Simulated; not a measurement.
The cost of calculations on CH5MgSi

CH5MgSi has 8 atoms, and is taken here with a charge of −1 and with spin multiplicity 1. A run at the r²SCAN-D4/def2-SVPD level (105 basis functions) finished in 1.9 s, on 2 threads of an Arm Neoverse V1.

Neighbour distances: Mg–Si 2.45 Å, Si–C 1.91 Å, C–H 1.09 Å. No bond of normal length joins CH3MgSi, H and H, which come within 2.01 Å. Single points, computed with an electronic-structure code. Hardware for each run: 2 threads of an Arm Neoverse V1.

Method     Basis                      Energy (hartree)  Wall time  Notes
r²SCAN-D4  def2-SVPD (105 functions)  −530.28576        1.9 s      no search from other starts
HF         STO-3G (28 functions)      −522.47526        0.12 s

No ratio is drawn from the two times, since the runs differ in settings.

The r²SCAN-D4/def2-SVPD run was launched with:
    dft run input.yaml --threads 2 --pin off --max-ram 4350MiB --events-out events.jsonl --progress --plain --runs-dir runs

Times are wall-clock times, each measured once on a host shared with other jobs, which makes it rough. The times of the program are those of a development build of December 2026. Unless noted, its times include a search for a lower state from other starts. Results belong to these settings; their convergence is not shown here.
